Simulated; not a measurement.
# Timings for C4Ca: PBE, CCSD(T) and more

C4Ca has 5 atoms, and is taken here with a charge of +1 and with spin multiplicity 2. A run at the CCSD(T)/def2-TZVPP level (160 basis functions) needed 85 s, on 4 threads of an Arm Neoverse V2, building on an earlier run. Every run below took under five minutes.

Neighbour distances: Ca–C 2.41 to 2.58 Å, C–C 1.28 to 1.35 Å. Single points, run with an electronic-structure code. Settings: unrestricted; no search from other starts; started from an earlier run. Each one ran with 4 threads of an Arm Neoverse V2.

| Method | Basis | Energy (hartree) | Correlation energy (hartree) | Wall time | Notes |
| --- | --- | --- | --- | --- | --- |
| LDA | def2-TZVP (160 functions) | −826.35369 | – | 1.3 s |  |
| PBE-D4 | def2-TZVP (160 functions) | −829.19625 | – | 2.6 s |  |
| r²SCAN-D4 | def2-TZVP (160 functions) | −829.48511 | – | 11 s |  |
| HF | def2-TZVP (160 functions) | −827.85885 | – | 4.0 s |  |
| CAM-B3LYP-D4 | def2-TZVP (160 functions) | −829.53500 | – | 7.5 s |  |
| PBE0-D4 | def2-TZVP (160 functions) | −829.23463 | – | 7.0 s |  |
| B2PLYP | def2-TZVP (160 functions) | −829.32270 | – | 7.5 s | 9 frozen orbitals |
| MP2 | def2-TZVP (160 functions) | −828.57798 | −0.71911 | 3.0 s | 9 frozen orbitals |
| RPA@PBE | def2-TZVP (160 functions) | −828.98648 | −1.19577 | 3.6 s | 9 frozen orbitals |
| CCSD(T) | def2-TZVPP (160 functions) | −828.66862 | −0.80976 | 85 s | 9 frozen orbitals |

No ratio to PBE-D4/def2-TZVP is drawn for the higher levels, because of different settings or a start from an earlier run. ⟨S²⟩ of the unrestricted determinant reaches 1.15, against 0.75 for a pure spin state. The T1 diagnostic reaches 0.046, so coupled cluster is less dependable here than usual.

The CCSD(T)/def2-TZVPP run was launched with `dft run in.yaml --threads 4 --pin off --events-out ev --progress --plain --max-ram 3916MiB`.

Each time is the wall time of a single run on a host shared with other jobs, which makes it rough. The times of the program are those of a development build of December 2026. Results belong to these settings; their convergence is not shown here.
